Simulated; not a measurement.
# The cost of calculations on AgAsF6

The system is a crystal of composition AgAsF6. A relaxation of cell and atoms at the r²SCAN level (8 atoms, 6×6×6 k mesh) needed 84 s, on 1 thread of an Arm Neoverse V1.

Starting cell: 8 atoms, space group Fm-3m, edges of 6.004 Å, angles of 60°, 19.13 Å³ per atom. Relaxations of cell and atoms, run with an electronic-structure code. Settings: a 6×6×6 k mesh; no spin polarisation. Hardware for each run: 1 thread of an Arm Neoverse V1.

| Method | Basis | Relaxed volume (Å³/atom) | Gap (eV) | Wall time |
| --- | --- | --- | --- | --- |
| PBE | PAW, 420 eV | 19.21 | 1.96 | 21 s |
| r²SCAN | PAW, 500 eV | 18.13 | 2.60 | 84 s |

No ratio is drawn from the two times, since the runs differ in settings.

The r²SCAN run was launched with `dft run input.yaml --threads 1 --pin off --max-ram 2560MiB --backend cpu --events-out ev --progress --plain --runs-dir out`.

Times are wall-clock times, each measured once on a host shared with other jobs, which makes it rough. The program was a development build of December 2026, and later builds may differ in speed. Gaps are read on the k mesh, which can miss the band edges. Results belong to these settings; their convergence is not shown here.
